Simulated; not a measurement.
# C2H8BN3 at 8 levels of theory: results, times and hardware

C2H8BN3 has 14 atoms, and is taken here as neutral and with spin multiplicity 1. A run at the CCSD(T)/def2-TZVPP level (298 basis functions) took 11 min, on 4 threads of an AMD EPYC 7B13 (Zen 3).

Neighbour distances include: C–N 1.29 to 1.46 Å, B–N 1.59 Å, B–C 1.57 Å, N–H 1.00 to 1.01 Å. Single points, computed with an electronic-structure code. Each one ran with 4 threads of an AMD EPYC 7B13 (Zen 3).

| Method | Basis | Energy (hartree) | Correlation energy (hartree) | HOMO–LUMO gap (eV) | Dipole (D) | Wall time | Notes |
| --- | --- | --- | --- | --- | --- | --- | --- |
| PBE-D4 | def2-TZVPP (298 functions) | −269.87763 | – | 4.66 | 5.26 | 2.8 s | also forces |
| r²SCAN-D4 | def2-TZVPP (298 functions) | −270.05460 | – | 5.23 | 5.23 | 4.5 s | also forces |
| B3LYP-D4 | def2-TZVPP (298 functions) | −270.23711 | – | 6.43 | 5.14 | 5.0 s | also forces |
| PBE0-D4 | def2-TZVPP (298 functions) | −269.89885 | – | 6.91 | – | 3.1 s |  |
| ωB97X-V | def2-TZVPP (298 functions) | −270.13038 | – | 11.28 | – | 7.0 s |  |
| B2PLYP | def2-TZVPP (298 functions) | −269.97951 | – | – | – | 6.5 s | 6 frozen orbitals |
| MP2 | def2-QZVPP (582 functions) | −269.64338 | −1.13636 | – | – | 28 s | 6 frozen orbitals |
| CCSD(T) | def2-TZVPP (298 functions) | −269.64544 | −1.15082 | – | – | 11 min | 6 frozen orbitals |

With matching settings and hardware, r²SCAN-D4/def2-TZVPP took about 1.6 times as long as PBE-D4/def2-TZVPP, and B3LYP-D4/def2-TZVPP about 1.8 times. No ratio to PBE-D4/def2-TZVPP is drawn for the other higher levels, since the runs differ in settings.

The CCSD(T)/def2-TZVPP run was launched with `dft run in.yaml --threads 4 --pin off --events-out ev --progress --plain --max-ram 10444MiB`.

Each time is the wall time of a single run on a host shared with other jobs, which makes it rough. The times of the program are those of a development build of December 2026. Unless noted, its times include a search for a lower state from other starts. The results hold for the settings shown, and need not be converged.
